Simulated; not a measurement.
# Timings for C2H6S2Si: PBE, CCSD(T) and more

C2H6S2Si (SMILES [SiH3]SC=CS) has 11 atoms, and is taken here as neutral and with spin multiplicity 1. A run at the CCSD(T)/def2-TZVPP level (272 basis functions) took 2.6 min, on 4 threads of an Arm Neoverse V2. Every run below took under five minutes.

Neighbour distances include: Si–S 2.14 Å, C–S 1.75 to 1.76 Å, C–C 1.33 Å, S–H 1.34 Å. Single points, run with an electronic-structure code. Each one ran with 4 threads of an Arm Neoverse V2.

| Method | Basis | Energy (hartree) | Correlation energy (hartree) | HOMO–LUMO gap (eV) | Dipole (D) | Wall time | Notes |
| --- | --- | --- | --- | --- | --- | --- | --- |
| PBE-D4 | def2-TZVPP (272 functions) | −1165.16277 | – | 3.83 | 1.12 | 2.7 s | also forces |
| r²SCAN-D4 | def2-TZVPP (272 functions) | −1165.62630 | – | 4.19 | 1.17 | 5.5 s | also forces |
| B3LYP-D4 | def2-TZVPP (272 functions) | −1165.83126 | – | 5.39 | 1.12 | 5.5 s | also forces |
| PBE0-D4 | def2-TZVPP (272 functions) | −1165.26420 | – | 5.78 | – | 3.5 s |  |
| ωB97X-V | def2-TZVPP (272 functions) | −1165.56241 | – | 10.10 | – | 8.5 s |  |
| B2PLYP | def2-TZVPP (272 functions) | −1165.30297 | – | – | – | 6.0 s | 17 frozen orbitals |
| MP2 | def2-QZVPP (504 functions) | −1164.17650 | −0.86220 | – | – | 28 s | 17 frozen orbitals |
| CCSD(T) | def2-TZVPP (272 functions) | −1164.18378 | −0.90455 | – | – | 2.6 min | 17 frozen orbitals |

On like hardware and at like settings, r²SCAN-D4/def2-TZVPP took about 2.1 times as long as PBE-D4/def2-TZVPP, and B3LYP-D4/def2-TZVPP about 2.1 times. No ratio to PBE-D4/def2-TZVPP is drawn for the other higher levels, since the runs differ in settings.

The CCSD(T)/def2-TZVPP run was launched with `dft run in.yaml --threads 4 --pin off --events-out ev --progress --plain --max-ram 10444MiB`.

Each time is the wall time of a single run on a shared host, where other jobs can slow it. The program was a development build of December 2026, and later builds may differ in speed. Unless noted, its times include a search for a lower state from other starts. Results belong to these settings; their convergence is not shown here.
